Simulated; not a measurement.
# How long does CCSD(T) take for B4?

B4 has 4 atoms, and is taken here with a charge of −1 and with spin multiplicity 2. A run at the CCSD(T)/def2-TZVPPD level (148 basis functions) finished in 21 s, on 4 threads of an Arm Neoverse V1, building on an earlier run. Every run below took under a minute.

Neighbour distances: B–B 1.56 to 1.78 Å. Single points, computed with an electronic-structure code. Settings: unrestricted; no search from other starts. Each run used 4 threads of an Arm Neoverse V1.

| Method | Basis | Energy (hartree) | Correlation energy (hartree) | Wall time | Notes |
| --- | --- | --- | --- | --- | --- |
| PBE-D4 | def2-TZVPD (148 functions) | −99.07542 | – | 1.6 s | started from an earlier run |
| r²SCAN-D4 | def2-TZVPD (148 functions) | −99.16808 | – | 2.5 s | started from an earlier run |
| HF | STO-3G (20 functions) | −97.02033 | – | 0.10 s |  |
| HSE06-D4 | def2-TZVPD (148 functions) | −99.07810 | – | 1.6 s | started from an earlier run |
| PBE0-D4 | def2-TZVPD (148 functions) | −99.08532 | – | 1.5 s | started from an earlier run |
| ωB97M-V | def2-TZVPD (148 functions) | −99.17292 | – | 16 s | started from an earlier run |
| MP2 | def2-TZVPD (148 functions) | −98.87946 | −0.33418 | 0.80 s | 4 frozen orbitals; started from an earlier run |
| RPA@PBE | def2-TZVPD (148 functions) | −99.13342 | −0.64168 | 1.8 s | 4 frozen orbitals; started from an earlier run |
| CCSD(T) | def2-TZVPPD (148 functions) | −98.94166 | −0.39638 | 21 s | 4 frozen orbitals; started from an earlier run |

No ratio to PBE-D4/def2-TZVPD is drawn for the higher levels, because of different settings or a start from an earlier run. The highest filled level lies above zero in at least one run, where the extra charge is then held only by the finite basis. ⟨S²⟩ of the unrestricted determinant reaches 1.90, against 0.75 for a pure spin state. The T1 diagnostic reaches 0.067, so coupled cluster is less dependable here than usual.

The CCSD(T)/def2-TZVPPD run was launched with `dft run in.yaml --threads 4 --pin off --events-out ev --progress --plain --max-ram 3916MiB`.

Times are wall-clock times, each measured once on a shared host, where other jobs can slow it. The program was a development build of December 2026, and later builds may differ in speed. The results hold for the settings shown, and need not be converged.
